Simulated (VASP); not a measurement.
# Sb4H at 2 levels of theory: results, times and hardware

The system is a slab of composition Sb4H. A run at the r²SCAN level (5 atoms, 9×9×1 k mesh) took 5.6 min in VASP, with 1 MPI rank on an Intel Xeon Platinum 8488C (Sapphire Rapids). Every run below took under ten minutes.

Cell: 5 atoms, edges of 4.323, 4.323 and 24.214 Å, angles of 90°, 90° and 120°. Single point with forces and stress, computed with VASP 6.6.1. Settings: plane waves to 520 eV with PAW (H, Sb); a 9×9×1 k mesh; no spin polarisation. PBE-D3(BJ) took 77 s with 1 MPI rank on an AMD EPYC 9R45 (Zen 5). Result: no gap, largest force 0.174 eV/Å.

Another structure of this composition: 5 atoms, edges of 4.341, 4.341 and 24.372 Å, angles of 90°, 90° and 120°. Single point with forces and stress, computed with VASP 6.6.1. Settings: plane waves to 440 eV with PAW (H, Sb); a 9×9×1 k mesh; no spin polarisation. r²SCAN took 5.6 min with 1 MPI rank on an Intel Xeon Platinum 8488C (Sapphire Rapids). Result: no gap, largest force 0.181 eV/Å.

The time of r²SCAN includes a first step with PBE, which took 73 s.

Each step of the r²SCAN run was launched with `mpirun -np 1 vasp_std > vasp.out`.

Each time is the wall time of a single run on a shared host, where other jobs can slow it. Results belong to these settings; their convergence is not shown here.
